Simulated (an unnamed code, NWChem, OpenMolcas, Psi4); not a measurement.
The cost of calculations on BI3

BI3 has 4 atoms, and is taken here with a charge of +1 and with spin multiplicity 2. A run at the CCSD(T)/def2-SVP level (92 basis functions) needed 6.1 min in the unnamed code, on 1 thread of an Intel Xeon Platinum 8488C (Sapphire Rapids).

Neighbour distances: B–I 2.11 Å. Single points, run with the unnamed code. Settings: def2-SVP (92 functions); unrestricted; core potential. Each one ran with 1 thread of an Intel Xeon Platinum 8488C (Sapphire Rapids).

Method   Energy (hartree)  Correlation energy (hartree)  Wall time  Notes
PBE      −917.61280        –                             27 s
revPBE   −917.80504        –                             20 s
r²SCAN   −918.00856        –                             67 s
HF       −914.35465        –                             77 s
B3LYP    −917.95405        –                             42 s
HSE06    −917.67189        –                             47 s
PBE0     −917.67679        –                             28 s
B2PLYP   −916.79738        –                             46 s       13 frozen orbitals
MP2      −914.78284        −0.42819                      89 s       13 frozen orbitals
RPA@PBE  −915.01412        −0.70917                      43 s       13 frozen orbitals
CCSD(T)  −914.83237        −0.47772                      6.1 min    13 frozen orbitals

No ratio to PBE is drawn for the higher levels, because of different settings or searches for a lower state. MP2 gives 90 % of the correlation energy of CCSD(T). The T1 diagnostic reaches 0.056, so coupled cluster is less dependable here than usual.

The geometry is the same as above. Single points, run with Psi4 1.11. Settings: def2-SVP (92 functions); unrestricted; core potential.

Method      Energy (hartree)  Correlation energy (hartree)  Hardware                                               Notes
PBE         −917.61280        –                             1 thread, AMD EPYC 9R45 (Zen 5)
r²SCAN      −918.00783        –                             1 thread, Intel Xeon Platinum 8488C (Sapphire Rapids)  also forces
HF          −914.34416        –                             1 thread, AMD EPYC 9R45 (Zen 5)                        also forces
ωB97M-V     −917.59155        –                             1 thread, AMD EPYC 9R45 (Zen 5)
DSD-PBEP86  −916.13758        –                             1 thread, Intel Xeon 6975P-C (Granite Rapids)          13 frozen orbitals; density fitting for correlation
MP2         −914.79559        −0.45144                      1 thread, AMD EPYC 9R45 (Zen 5)                        13 frozen orbitals
MP3         −914.80883        −0.46468                      1 thread, Intel Xeon 6975P-C (Granite Rapids)          13 frozen orbitals

The geometry is the same as above. Single points, run with NWChem 7.3.0. Settings: def2-SVP (92 functions); unrestricted; core potential. Hardware for each run: 1 thread of an Intel Xeon Platinum 8488C (Sapphire Rapids).

Method  Energy (hartree)  Correlation energy (hartree)  Notes
PBE     −917.61280        –
r²SCAN  −918.00856        –
PBE0    −917.67679        –
B2PLYP  −916.79738        –                             13 frozen orbitals
MP2     −914.78284        −0.42820                      13 frozen orbitals

The geometry is the same as above. Single points, computed with OpenMolcas 26.06. Settings: def2-SVP (92 functions); unrestricted; core potential. Hardware for each run: 1 thread of an Arm Neoverse V2.

Method  Energy (hartree)
PBE     −917.61277
r²SCAN  −918.00851
HF      −914.34416
PBE0    −917.67678

The CCSD(T) run was launched with:
    dft run molecule.yaml --threads 1 --pin off --max-ram 3480MiB --events-out events.jsonl --progress --plain --runs-dir runs

Times are wall-clock times, each measured once on a host shared with other jobs, which makes it rough. The unnamed code was a development build of December 2026, and later builds may differ in speed. Unless noted, its times include a search for a lower state from other starts. The results hold for the settings shown, and need not be converged.
